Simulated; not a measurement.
# Timings for SnGe2: PBEsol and r²SCAN

The system is a crystal of composition SnGe2. A relaxation of cell and atoms at the r²SCAN level (6 atoms, 10×10×10 k mesh) finished in 8.0 min, on 1 thread of an AMD EPYC 9R45 (Zen 5). Every run below took under ten minutes.

Starting cell: 6 atoms, space group C2/m, edges of 4.223, 5.972 and 7.315 Å, angles of 114.1°, 106.8° and 90°, 26.63 Å³ per atom. Relaxation of cell and atoms, run with an electronic-structure code. Settings: plane waves to 500 eV with PAW; a 10×10×10 k mesh; no spin polarisation. r²SCAN took 8.0 min on 1 thread of an AMD EPYC 9R45 (Zen 5). Result: relaxed volume 26.69 Å³/atom, no gap.

Starting cell: 6 atoms, space group C2/m, edges of 4.217, 5.963 and 7.304 Å, angles of 114.1°, 106.8° and 90°, 26.51 Å³ per atom. Relaxation of cell and atoms, computed with an electronic-structure code. Settings: plane waves to 420 eV with PAW; a 10×10×10 k mesh; no spin polarisation. PBEsol took 4.6 min on 1 thread of an AMD EPYC 9R45 (Zen 5). Result: relaxed volume 26.56 Å³/atom, no gap.

The r²SCAN run was launched with `dft run input.yaml --threads 1 --pin off --max-ram 2560MiB --backend cpu --events-out ev --progress --plain --runs-dir out`.

Times are wall-clock times, each measured once on a shared host, where other jobs can slow it. The times of the program are those of a development build of December 2026. The results hold for the settings shown, and need not be converged.
